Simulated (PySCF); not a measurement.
# How long does PBE0 take for C9H18Ge?

C9H18Ge (SMILES CC1CC1[CH]1CCC[CH2][GeH2]1) has 28 atoms, and is taken here as neutral and with spin multiplicity 1. An NMR calculation at the PBE0/pcSseg-1 level (284 basis functions) finished in 3.4 min in PySCF, on 1 thread of an AMD EPYC. Every run below took under five minutes.

Neighbour distances: Ge–C 1.96 to 1.97 Å, C–C 1.50 to 1.53 Å, Ge–H 1.54 to 1.55 Å, C–H 1.09 to 1.11 Å. NMR calculations, run with PySCF 2.14.0 (with in-house routines). Settings: pcSseg-1 (284 functions); density fitting. Each one ran with 1 thread of an AMD EPYC.

| Method | Mean C shielding (ppm) | Mean H shielding (ppm) | HOMO–LUMO gap (eV) | Wall time | Notes |
| --- | --- | --- | --- | --- | --- |
| B97-2 | 161.5 | 30.07 | 7.93 | 3.5 min |  |
| PBE0 | 162.3 | 29.96 | 8.15 | 3.4 min | also field gradients |

No ratio is drawn from the two times, since the runs differ in settings.

Times are wall-clock times, each measured once on a shared host, where other jobs can slow it. The results hold for the settings shown, and need not be converged.
